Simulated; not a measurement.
# The cost of calculations on VBiO4

VBiO4 has 6 atoms, and is taken here with a charge of −1 and with spin multiplicity 2. A run at the PBE0-D4/def2-TZVPD level (264 basis functions) took 73 s, on 4 threads of an Arm Neoverse V1. Every run below took under five minutes.

Neighbour distances: V–Bi 2.55 Å, Bi–O 2.18 Å, V–O 1.58 to 1.80 Å. Single points, computed with an electronic-structure code. Settings: def2-TZVPD (264 functions); unrestricted; no search from other starts; core potential. Each run used 4 threads of an Arm Neoverse V1.
- PBE-D4 (started from an earlier run): 21 s; energy −1459.44070 hartree
- r²SCAN-D4 (started from an earlier run): 45 s; energy −1459.84292 hartree
- PBE0-D4: 73 s; energy −1459.33707 hartree

No ratio to PBE-D4 is drawn for r²SCAN-D4 or PBE0-D4, because of different settings or a start from an earlier run. The highest filled level lies above zero in at least one run, where the extra charge is then held only by the finite basis.

The PBE0-D4 run was launched with `dft run in.yaml --threads 4 --pin off --events-out ev --progress --plain --max-ram 4787MiB`.

Each time is the wall time of a single run on a host shared with other jobs, which makes it rough. The times of the program are those of a development build of December 2026. Results belong to these settings; their convergence is not shown here.
